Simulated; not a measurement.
# Si3H5F2 at 2 levels of theory: results, times and hardware

Si3H5F2 (SMILES F[SiH+][SiH](F)[SiH3]) has 10 atoms, and is taken here with a charge of +1 and with spin multiplicity 1. A run at the r²SCAN-D4/def2-SVP level (107 basis functions) needed 2.5 s, on 2 threads of an Intel Xeon Platinum 8259CL (Cascade Lake). Every run below took under ten seconds.

Neighbour distances: Si–Si 2.36 to 2.41 Å, Si–F 1.59 to 1.61 Å, Si–H 1.46 to 1.47 Å. Single points, computed with an electronic-structure code. Each one ran with 2 threads of an Intel Xeon Platinum 8259CL (Cascade Lake).
- r²SCAN-D4 (def2-SVP, 107 functions; no search from other starts): 2.5 s; energy −1070.32972 hartree, HOMO–LUMO gap 3.06 eV
- HF (STO-3G, 42 functions): 0.28 s; energy −1055.63644 hartree

No ratio is drawn from the two times, since the runs differ in settings.

The r²SCAN-D4/def2-SVP run was launched with `dft run input.yaml --threads 2 --pin off --max-ram 4350MiB --events-out events.jsonl --progress --plain --runs-dir runs`.

Each time is the wall time of a single run on a host shared with other jobs, which makes it rough. The program was a development build of December 2026, and later builds may differ in speed. Unless noted, its times include a search for a lower state from other starts. The results hold for the settings shown, and need not be converged.
